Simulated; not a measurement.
How long does CCSD(T) take for Ga2PCl3?

Ga2PCl3 has 6 atoms, and is taken here as neutral and with spin multiplicity 1. A run at the CCSD(T)/def2-SVP level (136 basis functions) took 26 s, on 4 threads of an Arm Neoverse N1, building on an earlier run. Every run below took under a minute.

Neighbour distances: Ga–Ga 2.80 Å, Ga–Cl 2.13 to 2.40 Å, Ga–P 2.21 Å. Single points, computed with an electronic-structure code. Settings: no search from other starts. Hardware for each run: 4 threads of an Arm Neoverse N1.

Method     Basis                      Energy (hartree)  Correlation energy (hartree)  HOMO–LUMO gap (eV)  Wall time  Notes
LDA        def2-TZVP (244 functions)  −5560.18519       –                             3.12                2.9 s      started from an earlier run
PBE-D4     def2-TZVP (244 functions)  −5570.64292       –                             3.24                4.8 s      started from an earlier run
r²SCAN-D4  def2-TZVP (244 functions)  −5571.79931       –                             3.68                13 s       started from an earlier run
HF         6-31G (106 functions)      −5565.12120       –                             9.78                1.9 s
B3LYP-D4   6-31G (106 functions)      −5571.20440       –                             4.42                3.7 s
PBE0-D4    def2-TZVP (244 functions)  −5570.85411       –                             5.07                19 s       started from an earlier run
ωB97X-V    def2-TZVP (244 functions)  −5571.30502       –                             9.22                28 s       started from an earlier run
MP2        def2-TZVP (244 functions)  −5567.12229       −1.12657                      –                   13 s       38 frozen orbitals; started from an earlier run
RPA@PBE    def2-TZVP (244 functions)  −5567.66122       −1.77672                      –                   12 s       38 frozen orbitals; started from an earlier run
CCSD(T)    def2-SVP (136 functions)   −5565.87872       −0.96832                      –                   26 s       38 frozen orbitals; started from an earlier run

With matching settings and hardware, B3LYP-D4/6-31G took about 1.9 times as long as HF/6-31G. No ratio to HF/6-31G is drawn for the other higher levels, since the runs differ in settings.

The CCSD(T)/def2-SVP run was launched with:
    dft run in.yaml --threads 4 --pin off --events-out ev --progress --plain --max-ram 4787MiB

Each time is the wall time of a single run on a shared host, where other jobs can slow it. The times of the program are those of a development build of December 2026. Results belong to these settings; their convergence is not shown here.
